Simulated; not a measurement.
# C3H12Si2: results and run times by method

C3H12Si2 (SMILES CC[SiH](C)[SiH3]) has 17 atoms, and is taken here as neutral and with spin multiplicity 1. A run at the CCSD(T)/def2-SVP level (138 basis functions) needed 13 s, on 2 threads of an Intel Xeon 6975P-C (Granite Rapids). Every run below took under a minute.

Neighbour distances include: Si–Si 2.36 Å, Si–C 1.90 Å, C–C 1.54 Å, Si–H 1.50 Å. Single points, run with an electronic-structure code. Each one ran with 2 threads of an Intel Xeon 6975P-C (Granite Rapids).
- MP2 (def2-TZVPP, 345 functions; 13 frozen orbitals): 13 s; energy −699.32368 hartree, correlation energy −0.79255 hartree
- CCSD(T) (def2-SVP, 138 functions; 13 frozen orbitals): 13 s; energy −698.94713 hartree, correlation energy −0.75015 hartree

No cost ratio is given, since the runs differ in settings.

Another geometry was used too. Neighbour distances include: Si–Si 2.32 Å, Si–C 1.91 to 1.92 Å, C–C 1.52 Å, Si–H 1.47 to 1.48 Å. Single point, computed with an electronic-structure code. Settings: def2-SVP (138 functions); no search from other starts. r²SCAN-D4 took 2.3 s on 2 threads of an Intel Xeon 6975P-C (Granite Rapids). Result: energy −700.12867 hartree, HOMO–LUMO gap 6.94 eV.

The CCSD(T)/def2-SVP run was launched with `dft run input.yaml --threads 2 --pin off --max-ram 5220MiB --events-out events.jsonl --progress --plain --runs-dir runs`.

Each time is the wall time of a single run on a shared host, where other jobs can slow it. The times of the program are those of a development build of December 2026. Unless noted, its times include a search for a lower state from other starts. Results belong to these settings; their convergence is not shown here.
